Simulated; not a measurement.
# The cost of calculations on TiRu3Al4

The system is a crystal of composition TiRu3Al4. A relaxation of cell and atoms at the r²SCAN level (8 atoms, 10×10×10 k mesh) needed 10 min, on 1 thread of an Intel Xeon at 2.5 GHz (Skylake/Cascade Lake).

Starting cell: 8 atoms, space group I4/mmm, edges of 5.879, 5.879 and 5.278 Å, angles of 123.8°, 123.8° and 90°, 14.05 Å³ per atom. Relaxation of cell and atoms, run with an electronic-structure code. Settings: plane waves to 500 eV with PAW; a 10×10×10 k mesh; no spin polarisation. r²SCAN took 10 min on 1 thread of an Intel Xeon at 2.5 GHz (Skylake/Cascade Lake). Result: relaxed volume 13.86 Å³/atom, no gap.

Starting cell: 8 atoms, space group I4/mmm, edges of 5.859, 5.859 and 5.262 Å, angles of 123.8°, 123.8° and 90°, 13.92 Å³ per atom. Relaxation of cell and atoms, run with an electronic-structure code. Settings: plane waves to 420 eV with PAW; a 10×10×10 k mesh; no spin polarisation. PBEsol took 2.4 min on 1 thread of an Intel Xeon Platinum 8259CL (Cascade Lake). Result: relaxed volume 13.73 Å³/atom, no gap.

The r²SCAN run was launched with `dft run input.yaml --threads 1 --pin off --max-ram 2560MiB --backend cpu --events-out ev --progress --plain --runs-dir out`.

Times are wall-clock times, each measured once on a host shared with other jobs, which makes it rough. The program was a development build of December 2026, and later builds may differ in speed. Results belong to these settings; their convergence is not shown here.
